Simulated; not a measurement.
# C34H26 at 2 levels of theory: results, times and hardware

The system is a wire of composition C34H26. A run at the HSE06 level (60 atoms, 1×1×4 k mesh) needed 8.9 min, on 7 threads of an Arm Neoverse V2. Every run below took under ten minutes.

Starting cell: 60 atoms, edges of 19.400, 19.400 and 3.554 Å, angles of 90°. Relaxation of the atoms, computed with an electronic-structure code. Further output: populations. Settings: plane waves to 420 eV with PAW; a 1×1×6 k mesh; no spin polarisation. PBEsol took 2.5 min on 7 threads of an Arm Neoverse V2. Result: gap 3.30 eV.

Cell: 60 atoms, edges of 19.400, 19.400 and 3.554 Å, angles of 90°. Its atoms' positions may differ from those above. Single point with forces, populations and analysis of states, run with an electronic-structure code. Settings: plane waves to 420 eV with PAW; a 1×1×4 k mesh; no spin polarisation. HSE06 took 8.9 min on 7 threads of an Arm Neoverse V2. Result: gap 4.13 eV, largest force 0.537 eV/Å.

The forces show that the atoms are well away from equilibrium.

The HSE06 run was launched with `dft run in.yaml --threads 7 --pin off --max-ram 13300MiB --runs-dir r --events-out ev --progress --plain`.

Each time is the wall time of a single run on a host shared with other jobs, which makes it rough. The times of the program are those of a development build of December 2026. Gaps lie between the cell's highest filled and lowest empty level on the k mesh. Results belong to these settings; their convergence is not shown here.
